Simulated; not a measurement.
# Timings for AlB2H4Cl: PBE, CCSD(T) and more

AlB2H4Cl has 8 atoms, and is taken here as neutral and with spin multiplicity 1. A run at the CCSD(T)/def2-TZVPP level (202 basis functions) needed 51 s, on 2 threads of an Arm Neoverse V2.

Neighbour distances include: B–Cl 1.68 Å, Al–B 2.04 to 2.12 Å, Cl–H 1.52 Å, Al–H 1.59 Å. Single points, run with an electronic-structure code. Settings: def2-TZVPP (202 functions). Each run used 2 threads of an Arm Neoverse V2.
- PBE-D4: 2.3 s; energy −754.15939 hartree
- r²SCAN-D4: 4.9 s; energy −754.46978 hartree
- B3LYP-D4: 2.7 s; energy −754.62478 hartree
- PBE0-D4: 2.9 s; energy −754.22209 hartree, HOMO–LUMO gap 2.71 eV
- ωB97M-V: 11 s; energy −754.47390 hartree
- CCSD(T) (12 frozen orbitals): 51 s; energy −753.48822 hartree, correlation energy −0.56957 hartree

At the same numerical settings on the same kind of machine, r²SCAN-D4 took about 2.1 times as long as PBE-D4, ωB97M-V about 4.6 times and CCSD(T) about 22 times.

The CCSD(T) run was launched with `dft run in.yaml --threads 2 --pin off --events-out ev --progress --plain --max-ram 4352MiB`.

Each time is the wall time of a single run on a host shared with other jobs, which makes it rough. The program was a development build of December 2026, and later builds may differ in speed. Unless noted, its times include a search for a lower state from other starts. The results hold for the settings shown, and need not be converged.
